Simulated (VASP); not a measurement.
# What PBE and r²SCAN cost for BeCdO2

The system is a crystal of composition BeCdO2. A run at the r²SCAN level (12 atoms, 6×6×4 k mesh) took 2.5 min in VASP, with 4 MPI ranks on an Intel Xeon Platinum 8559C (Emerald Rapids). Every run below took under five minutes.

Cell: 12 atoms, space group P3_121, edges of 5.079, 5.079 and 5.725 Å, angles of 90°, 90° and 120°, 10.66 Å³ per atom. Single points with forces and stress, computed with VASP 6.6.1. Settings: plane waves to 520 eV with PAW (Be, Cd, O); no spin polarisation.

| Method | k mesh | Gap (eV) | Pressure (GPa) | Largest force (eV/Å) | Wall time | Hardware |
| --- | --- | --- | --- | --- | --- | --- |
| PBE | 4×4×3 | 1.43 | 0.1 | 0.005 | 29 s | 1 MPI rank, Intel Xeon Platinum 8488C (Sapphire Rapids) |
| r²SCAN | 6×6×4 | 1.92 | −4.6 | 0.086 | 2.5 min | 4 MPI ranks, Intel Xeon Platinum 8559C (Emerald Rapids) |

No ratio is drawn from the two times, since the runs differ in hardware and settings.

The r²SCAN run was launched with `mpirun -np 4 vasp_std > vasp.out`.

Each time is the wall time of a single run on a host shared with other jobs, which makes it rough. Gaps are read on the k mesh, which can miss the band edges. Results belong to these settings; their convergence is not shown here.
